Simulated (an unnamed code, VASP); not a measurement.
What PBE and HSE06 cost for Bi2P2

The system is a slab of composition Bi2P2. A run at the HSE06 level (4 atoms, 4×4×1 k mesh) finished in 88 s in the unnamed code, on one NVIDIA H100 GPU and 2 threads of an AMD EPYC 7R13 (Zen 3).

Cell: 4 atoms, edges of 4.554, 3.999 and 29.754 Å, angles of 90°. Single points with forces and stress, computed with the unnamed code. Settings: no spin polarisation.

Method  Basis        k mesh  Gap (eV)  Largest force (eV/Å)  Wall time  Hardware                                            Notes
PBE     PAW, 420 eV  4×4×1   0.46      0.206                 4.4 s      4 threads, Arm Neoverse V1                          also fields on a grid
r²SCAN  PAW, 500 eV  6×6×1   0.49      0.001                 24 s       2 threads, AMD EPYC 7R13 (Zen 3)                    also bands on a path
HF      PAW, 420 eV  4×4×1   4.46      0.687                 99 s       1 × NVIDIA H100 + 2 threads, AMD EPYC 7R13 (Zen 3)  also bands on a path
HSE06   PAW, 420 eV  4×4×1   0.72      0.320                 88 s       1 × NVIDIA H100 + 2 threads, AMD EPYC 7R13 (Zen 3)  also bands on a path
PBE0    PAW, 420 eV  4×4×1   1.29      0.330                 78 s       1 × NVIDIA H100 + 2 threads, AMD EPYC 7R13 (Zen 3)  also bands on a path

No ratio to PBE is drawn for r²SCAN, HSE06 or PBE0, since the runs differ in hardware and settings. The gap is 0.26 eV wider with HSE06 than with PBE.

Another structure of this composition, at the start: 4 atoms, edges of 4.446, 4.070 and 28.561 Å, angles of 90°. Relaxations of the atoms and part of the cell, run with the unnamed code. Settings: a 6×6×1 k mesh; no spin polarisation. Each one ran with one NVIDIA H100 GPU and 2 threads of an AMD EPYC 7R13 (Zen 3).

Method  Basis        Gap (eV)  Wall time  Notes
LDA     PAW, 420 eV  0.14      18 s
r²SCAN  PAW, 500 eV  0.49      1.8 min    also fields on a grid

No ratio is drawn from the two times, since the runs differ in settings.

Cell: 4 atoms, edges of 4.554, 3.999 and 29.754 Å, angles of 90°. Single points with forces and stress, computed with VASP 6.6.1. Settings: no spin polarisation. Hardware for each run: 1 MPI rank on an AMD EPYC (Zen 5).

Method  Basis                  k mesh  Gap (eV)  Largest force (eV/Å)  Notes
PBE     PAW (Bi_d, P), 400 eV  6×6×1   0.49      0.208
r²SCAN  PAW (Bi_d, P), 440 eV  6×6×1   0.50      0.085                 also fields on a grid
HF      PAW (Bi_d, P), 400 eV  4×4×1   4.51      0.643
HSE06   PAW (Bi_d, P), 400 eV  4×4×1   0.73      0.312

r²SCAN, HF and HSE06 include a first step with PBE.

The starting cell is the same as just above. Relaxation of the atoms and part of the cell, run with the unnamed code. Further output: fields on a grid. Settings: plane waves to 420 eV with PAW; a 4×4×1 k mesh; no spin polarisation. HSE06 took 5.9 min on one NVIDIA H100 GPU and 2 threads of an AMD EPYC 7R13 (Zen 3). Result: gap 0.88 eV.

Each step of the HSE06 (VASP) run was launched with:
    mpirun -np 1 vasp_std > vasp.out

Times are wall-clock times, each measured once on a shared host, where other jobs can slow it. Other jobs may have used the GPU too. The unnamed code was a development build of December 2026, and later builds may differ in speed. Gaps lie between the cell's highest filled and lowest empty level on the k mesh. Results belong to these settings; their convergence is not shown here.
